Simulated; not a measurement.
# C2H5BrO2 at 2 levels of theory: results, times and hardware

C2H5BrO2 has 10 atoms, and is taken here with a charge of +1 and with spin multiplicity 2. A run at the LC-ωPBE/aug-cc-pVTZ level (358 basis functions) needed 45 s, on 4 threads of an Arm Neoverse V2. Every run below took under a minute.

Neighbour distances: C–Br 1.97 Å, C–O 1.37 to 1.42 Å, O–H 0.97 Å, C–H 1.09 to 1.10 Å. Single points, run with an electronic-structure code. Settings: unrestricted. Each one ran with 4 threads of an Arm Neoverse V2.
- BHLYP-D3(BJ)-ATM (def2-SVPD, 167 functions; also forces): 27 s; energy −2802.83385 hartree
- LC-ωPBE (aug-cc-pVTZ, 358 functions): 45 s; energy −2803.05915 hartree

No ratio is drawn from the two times, since the runs differ in settings.

The LC-ωPBE/aug-cc-pVTZ run was launched with `dft run in.yaml --threads 4 --pin off --events-out ev --progress --plain --max-ram 10444MiB`.

Each time is the wall time of a single run on a host shared with other jobs, which makes it rough. The times of the program are those of a development build of December 2026. Unless noted, its times include a search for a lower state from other starts. The results hold for the settings shown, and need not be converged.
